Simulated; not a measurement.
# C11H11NO3W: results and run times by method

C11H11NO3W has 27 atoms, and is taken here with a charge of −1 and with spin multiplicity 2. A run at the PBE-QIDH/def2-TZVP level (571 basis functions) finished in 12 s, on one NVIDIA H100 GPU and 2 threads of an AMD EPYC 7R13 (Zen 3), building on an earlier run.

Neighbour distances include: W–C 1.98 to 2.50 Å, C–O 1.17 to 1.18 Å, C–N 1.37 to 1.46 Å, C–C 1.42 to 1.45 Å. Single points, computed with an electronic-structure code. Settings: def2-TZVP (571 functions); unrestricted; no search from other starts; density fitting; core potential. Each one ran with one NVIDIA H100 GPU and 2 threads of an AMD EPYC 7R13 (Zen 3).

| Method | Energy (hartree) | Wall time | Notes |
| --- | --- | --- | --- |
| PBE-D4 | −772.95145 | 9.5 s | started from an earlier run |
| r²SCAN-D4 | −773.37162 | 10 s | started from an earlier run |
| B3LYP-D4 | −773.76297 | 9.0 s | started from an earlier run |
| PBE0-D4 | −772.90047 | 14 s |  |
| r²SCAN0-D4 | −773.19656 | 9.5 s | started from an earlier run |
| PBE-QIDH | −772.63655 | 12 s | 15 frozen orbitals; started from an earlier run |

No ratio to PBE-D4 is drawn for the higher levels, because of different settings or a start from an earlier run. The highest filled level lies above zero in at least one run, where the extra charge is then held only by the finite basis.

The PBE-QIDH run was launched with `dft run in.yaml --threads 2 --pin off --events-out ev --progress --plain --max-ram 22528MiB --backend cuda --devices 0, --max-vram 18GiB`.

Times are wall-clock times, each measured once on a shared host, where other jobs can slow it. Other jobs may have used the GPU too. The times of the program are those of a development build of December 2026. Results belong to these settings; their convergence is not shown here.
